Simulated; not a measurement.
Timings for C7H6O3Ru: PBE, PBE0 and more

C7H6O3Ru has 17 atoms, and is taken here with a charge of −1 and with spin multiplicity 2. A run at the PBE0-D4/def2-TZVP level (386 basis functions) took 76 s, on 4 threads of an Arm Neoverse V1. Every run below took under five minutes.

Neighbour distances include: Ru–O 2.03 Å, Ru–C 1.85 to 2.33 Å, C–O 1.17 Å, C–C 1.43 to 1.45 Å. Single points, computed with an electronic-structure code. Settings: def2-TZVP (386 functions); unrestricted; no search from other starts; core potential. Hardware for each run: 4 threads of an Arm Neoverse V1.

Method     Energy (hartree)  Wall time  Notes
PBE-D4     −590.71623        39 s       started from an earlier run
r²SCAN-D4  −591.01765        37 s       started from an earlier run
PBE0-D4    −590.65099        76 s

No ratio to PBE-D4 is drawn for r²SCAN-D4 or PBE0-D4, because of different settings or a start from an earlier run. The highest filled level lies above zero in at least one run, where the extra charge is then held only by the finite basis.

The PBE0-D4 run was launched with:
    dft run in.yaml --threads 4 --pin off --events-out ev --progress --plain --max-ram 6963MiB

Each time is the wall time of a single run on a host shared with other jobs, which makes it rough. The program was a development build of December 2026, and later builds may differ in speed. Results belong to these settings; their convergence is not shown here.
